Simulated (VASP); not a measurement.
# What PBE and r²SCAN cost for Ge

The system is a periodic cell of composition Ge. A run at the r²SCAN level (1 atom, 1×1×1 k mesh) took 21 min in VASP, with 1 MPI rank on an Intel Xeon.

Cell: 1 atom, edges of 14.000, 14.400 and 14.800 Å, angles of 90°. Single points with populations, computed with VASP 6.6.1. Settings: a 1×1×1 k mesh; spin-polarised; symmetry off. Each run used 1 MPI rank on an Intel Xeon.
- PBE (plane waves to 410 eV with PAW (Ge_d)): 8.2 min; no gap, net moment 2.00 μB
- PBEsol (plane waves to 410 eV with PAW (Ge_d)): 8.7 min; no gap, net moment 2.00 μB
- r²SCAN (plane waves to 450 eV with PAW (Ge_d)): 21 min; gap 0.62 eV, net moment 2.00 μB

No ratio to PBE is drawn for r²SCAN, since the runs differ in settings. The time of r²SCAN includes a first step with PBE, which took 3.0 min.

Each step of the r²SCAN run was launched with `mpirun -np 1 vasp_gam > vasp.out`.

Each time is the wall time of a single run on a host shared with other jobs, which makes it rough. Gaps lie between the cell's highest filled and lowest empty level on the k mesh. Results belong to these settings; their convergence is not shown here.
